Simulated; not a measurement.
# The cost of calculations on InGa15As16

The system is a periodic cell of composition InGa15As16. A run at the HSE06 level (64 atoms, 1×1×1 k mesh) needed 53 s, on one NVIDIA GB300 GPU and 8 threads of an Arm Neoverse V2.

Cell: 64 atoms, edges of 11.371 Å, angles of 90°, 22.97 Å³ per atom. Single point with forces, populations and analysis of states, run with an electronic-structure code. Settings: plane waves to 420 eV with PAW; a 1×1×1 k mesh; no spin polarisation. HSE06 took 53 s on one NVIDIA GB300 GPU and 8 threads of an Arm Neoverse V2. Result: gap 1.34 eV, largest force 0.067 eV/Å.

Starting cell: 64 atoms, space group P1, edges of 11.371 Å, angles of 90°, 22.97 Å³ per atom. Relaxation of the atoms and part of the cell, computed with an electronic-structure code. Further output: populations. Settings: plane waves to 420 eV with PAW; a 1×1×1 shifted k mesh; no spin polarisation; symmetry off. PBEsol took 9.1 s on one NVIDIA GB300 GPU and 8 threads of an Arm Neoverse V2. Result: relaxed volume 22.97 Å³/atom, gap 1.23 eV.

The HSE06 run was launched with `dft run in.yaml --threads 8 --pin off --max-ram 118750MiB --runs-dir r --events-out ev --progress --plain --backend cuda --devices 0,`.

Each time is the wall time of a single run on a shared host, where other jobs can slow it. Other jobs may have used the GPU too. The times of the program are those of a development build of December 2026. Gaps are read on the k mesh, which can miss the band edges. Results belong to these settings; their convergence is not shown here.
